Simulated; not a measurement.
# What r²SCAN and CCSD(T) cost for C4H2ClNO

C4H2ClNO (SMILES N#CC(=C=O)CCl) has 9 atoms, and is taken here as neutral and with spin multiplicity 1. A run at the CCSD(T)/def2-SVP level (112 basis functions) finished in 13 s, on 2 threads of an Intel Xeon at 2.7 GHz.

Neighbour distances include: C–Cl 1.79 Å, C–O 1.15 Å, C–N 1.16 Å, C–C 1.34 to 1.50 Å. Single points, computed with an electronic-structure code. Each one ran with 2 threads of an Intel Xeon at 2.7 GHz.

| Method | Basis | Energy (hartree) | Correlation energy (hartree) | Wall time | Notes |
| --- | --- | --- | --- | --- | --- |
| MP2 | def2-TZVPP (256 functions) | −742.73773 | −1.21514 | 9.0 s | 11 frozen orbitals |
| CCSD(T) | def2-SVP (112 functions) | −742.07853 | −1.04496 | 13 s | 11 frozen orbitals |

No cost ratio is given, since the runs differ in settings.

Another geometry was used too. Neighbour distances include: C–Cl 1.80 Å, C–O 1.15 Å, C–N 1.15 Å, C–C 1.31 to 1.50 Å. Single point, computed with an electronic-structure code. Settings: def2-SVP (112 functions); no search from other starts. r²SCAN-D4 took 1.6 s on 2 threads of an Intel Xeon at 2.7 GHz. Result: energy −743.20401 hartree.

The CCSD(T)/def2-SVP run was launched with `dft run input.yaml --threads 2 --pin off --max-ram 4350MiB --events-out events.jsonl --progress --plain --runs-dir runs`.

Each time is the wall time of a single run on a host shared with other jobs, which makes it rough. The times of the program are those of a development build of December 2026. Unless noted, its times include a search for a lower state from other starts. The results hold for the settings shown, and need not be converged.
